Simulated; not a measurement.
# C3H2AlO at 2 levels of theory: results, times and hardware

C3H2AlO has 7 atoms, and is taken here with a charge of −1 and with spin multiplicity 1. A run at the r²SCAN-D4/def2-SVPD level (123 basis functions) needed 1.9 s, on 2 threads of an Arm Neoverse V2. Every run below took under ten seconds.

Neighbour distances include: Al–O 1.59 Å, Al–C 2.10 Å, C–C 1.37 to 1.53 Å, Al–H 1.56 Å. Single points, computed with an electronic-structure code. Hardware for each run: 2 threads of an Arm Neoverse V2.

| Method | Basis | Energy (hartree) | Wall time | Notes |
| --- | --- | --- | --- | --- |
| r²SCAN-D4 | def2-SVPD (123 functions) | −432.74431 | 1.9 s | no search from other starts |
| HF | STO-3G (31 functions) | −425.83920 | 0.10 s |  |

No ratio is drawn from the two times, since the runs differ in settings.

The r²SCAN-D4/def2-SVPD run was launched with `dft run input.yaml --threads 2 --pin off --max-ram 4350MiB --events-out events.jsonl --progress --plain --runs-dir runs`.

Each time is the wall time of a single run on a shared host, where other jobs can slow it. The program was a development build of December 2026, and later builds may differ in speed. Unless noted, its times include a search for a lower state from other starts. Results belong to these settings; their convergence is not shown here.
